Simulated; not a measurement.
# The cost of calculations on NaGa32As32

The system is a supercell of composition NaGa32As32. A run at the HSE06 level (65 atoms, 1×1×1 shifted k mesh) needed 4.3 min, on one NVIDIA H100 GPU and 4 threads of an AMD EPYC 7R13 (Zen 3). Every run below took under five minutes.

Cell: 65 atoms, edges of 11.320 Å, angles of 90°, 22.32 Å³ per atom. Single point with forces, populations and analysis of states, computed with an electronic-structure code. Settings: plane waves to 420 eV with PAW; a 1×1×1 shifted k mesh; spin-polarised; symmetry off. HSE06 took 4.3 min on one NVIDIA H100 GPU and 4 threads of an AMD EPYC 7R13 (Zen 3). Result: largest force 0.106 eV/Å.

At one k point in this cell, the results of HSE06 may be off.

Starting cell: 65 atoms, edges of 11.320 Å, angles of 90°, 22.32 Å³ per atom. Its atoms' positions may differ from those above. Relaxation of the atoms, run with an electronic-structure code. Further output: populations. Settings: plane waves to 420 eV with PAW; a 1×1×1 shifted k mesh; spin-polarised; symmetry off. PBEsol took 13 s on one NVIDIA H100 GPU and 4 threads of an AMD EPYC 7R13 (Zen 3). Result: gap 0.04 eV, net moment 0.71 μB.

The HSE06 run was launched with `dft run in.yaml --threads 4 --pin off --max-ram 42750MiB --runs-dir r --events-out ev --progress --plain --backend cuda --devices 0, --max-vram 37GiB`.

Times are wall-clock times, each measured once on a shared host, where other jobs can slow it. Other jobs may have used the GPU too. The times of the program are those of a development build of December 2026. With spin, its times can include a search for a lower state. Gaps lie between the cell's highest filled and lowest empty level on the k mesh. The results hold for the settings shown, and need not be converged.
